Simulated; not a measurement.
# Ge127P at 2 levels of theory: results, times and hardware

The system is a supercell of composition Ge127P. A run at the r²SCAN level (128 atoms, 1×1×1 shifted k mesh) needed 28 s, on one NVIDIA GB200 GPU and 8 threads of an Arm Neoverse V2. Every run below took under a minute.

Cell: 128 atoms, edges of 16.053 Å, angles of 60°, 22.85 Å³ per atom. Single point with forces, populations and analysis of states, run with an electronic-structure code. Settings: plane waves to 500 eV with PAW; a 1×1×1 shifted k mesh; spin-polarised; symmetry off. r²SCAN took 28 s on one NVIDIA GB200 GPU and 8 threads of an Arm Neoverse V2. Result: gap 0.08 eV, largest force 0.065 eV/Å, net moment 0.96 μB.

Starting cell: 128 atoms, edges of 16.053 Å, angles of 60°, 22.85 Å³ per atom. Its atoms' positions may differ from those above. Relaxation of the atoms, computed with an electronic-structure code. Further output: populations. Settings: plane waves to 420 eV with PAW; a 1×1×1 shifted k mesh; spin-polarised; symmetry off. PBEsol took 20 s on one NVIDIA GB200 GPU and 8 threads of an Arm Neoverse V2. Result: no gap.

The r²SCAN run was launched with `dft run in.yaml --threads 8 --pin off --max-ram 118750MiB --runs-dir r --events-out ev --progress --plain --backend cuda --devices 0, --max-vram 170GiB`.

Each time is the wall time of a single run on a shared host, where other jobs can slow it. Other jobs may have used the GPU too. The program was a development build of December 2026, and later builds may differ in speed. With spin, its times can include a search for a lower state. Gaps lie between the cell's highest filled and lowest empty level on the k mesh. The 1×1×1 mesh is coarse, and a denser one would cost more. Some runs may not have reached the lowest state. The results hold for the settings shown, and need not be converged.
